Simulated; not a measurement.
# What r²SCAN and PBE0 cost for C6H4OSe

C6H4OSe (SMILES C#Cc1cc(O)c[se]1) has 12 atoms, and is taken here as neutral and with spin multiplicity 3, which need not be its ground state. A run at the PBE0/def2-SVPD level (216 basis functions) took 30 s, on 2 threads of an Intel Xeon at 2.7 GHz. Every run below took under a minute.

Neighbour distances include: C–Se 1.87 to 1.90 Å, C–O 1.36 Å, C–C 1.22 to 1.43 Å, O–H 0.97 Å. Single point, run with an electronic-structure code. Settings: def2-SVPD (216 functions); unrestricted. PBE0 took 30 s on 2 threads of an Intel Xeon at 2.7 GHz. Result: energy −2706.49057 hartree.

Another geometry was used too. Neighbour distances include: C–Se 1.86 to 1.88 Å, C–O 1.36 Å, C–C 1.20 to 1.42 Å, O–H 0.96 Å. Single point, computed with an electronic-structure code. Settings: def2-SVP (150 functions); unrestricted; no search from other starts. r²SCAN-D4 took 7.2 s on 2 threads of an Intel Xeon at 2.7 GHz. Result: energy −2706.93394 hartree.

The PBE0/def2-SVPD run was launched with `dft run input.yaml --threads 2 --pin off --max-ram 5220MiB --events-out events.jsonl --progress --plain --runs-dir runs`.

Each time is the wall time of a single run on a host shared with other jobs, which makes it rough. The times of the program are those of a development build of December 2026. Unless noted, its times include a search for a lower state from other starts. Results belong to these settings; their convergence is not shown here.
